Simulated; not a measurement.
# Timings for C2H5GaSSi: BLYP, CCSD(T) and more

C2H5GaSSi has 10 atoms, and is taken here as neutral and with spin multiplicity 1. A run at the CCSD(T)/def2-TZVPP level (264 basis functions) needed 2.0 min, on 4 threads of an Intel Xeon Platinum 8488C (Sapphire Rapids). Every run below took under five minutes.

Neighbour distances include: Ga–S 2.27 Å, Ga–C 1.96 to 2.41 Å, C–S 1.78 Å, Si–C 1.84 Å. Single points, run with an electronic-structure code. Hardware for each run: 4 threads of an Intel Xeon Platinum 8488C (Sapphire Rapids).

| Method | Basis | Energy (hartree) | Correlation energy (hartree) | HOMO–LUMO gap (eV) | Dipole (D) | Wall time | Notes |
| --- | --- | --- | --- | --- | --- | --- | --- |
| BLYP-D4 | def2-TZVPP (264 functions) | −2691.83687 | – | 2.42 | – | 2.0 s |  |
| revPBE-D4 | def2-TZVPP (264 functions) | −2691.52327 | – | 2.56 | – | 1.9 s |  |
| B97M-V | def2-TZVPP (264 functions) | −2691.25096 | – | 2.86 | – | 6.0 s |  |
| r²SCAN-D4 | def2-TZVPP (264 functions) | −2691.68011 | – | 2.88 | 1.39 | 3.9 s | also forces |
| HSE06-D4 | def2-TZVPP (264 functions) | −2691.16761 | – | 3.59 | – | 3.6 s |  |
| PBE0-D4 | def2-TZVPP (264 functions) | −2691.18703 | – | 4.36 | – | 3.3 s |  |
| ωB97X-V | def2-TZVPP (264 functions) | −2691.48168 | – | 8.52 | – | 7.0 s |  |
| PBE-QIDH | def2-TZVPP (264 functions) | −2690.65708 | – | – | – | 5.5 s | 21 frozen orbitals |
| MP2 | def2-QZVPP (493 functions) | −2689.58060 | −1.12589 | – | – | 25 s | 21 frozen orbitals |
| RPA@PBE | def2-TZVPP (264 functions) | −2689.69747 | −1.38923 | – | – | 4.3 s | 21 frozen orbitals |
| CCSD(T) | def2-TZVPP (264 functions) | −2689.30763 | −0.91611 | – | – | 2.0 min | 21 frozen orbitals |

On like hardware and at like settings, PBE-QIDH/def2-TZVPP took about 2.8 times as long as BLYP-D4/def2-TZVPP, RPA@PBE/def2-TZVPP about 2.1 times and CCSD(T)/def2-TZVPP about 61 times. No ratio to BLYP-D4/def2-TZVPP is drawn for r²SCAN-D4/def2-TZVPP or MP2/def2-QZVPP, since the runs differ in settings.

The CCSD(T)/def2-TZVPP run was launched with `dft run in.yaml --threads 4 --pin off --events-out ev --progress --plain --max-ram 10444MiB`.

Each time is the wall time of a single run on a shared host, where other jobs can slow it. The times of the program are those of a development build of December 2026. Unless noted, its times include a search for a lower state from other starts. The results hold for the settings shown, and need not be converged.
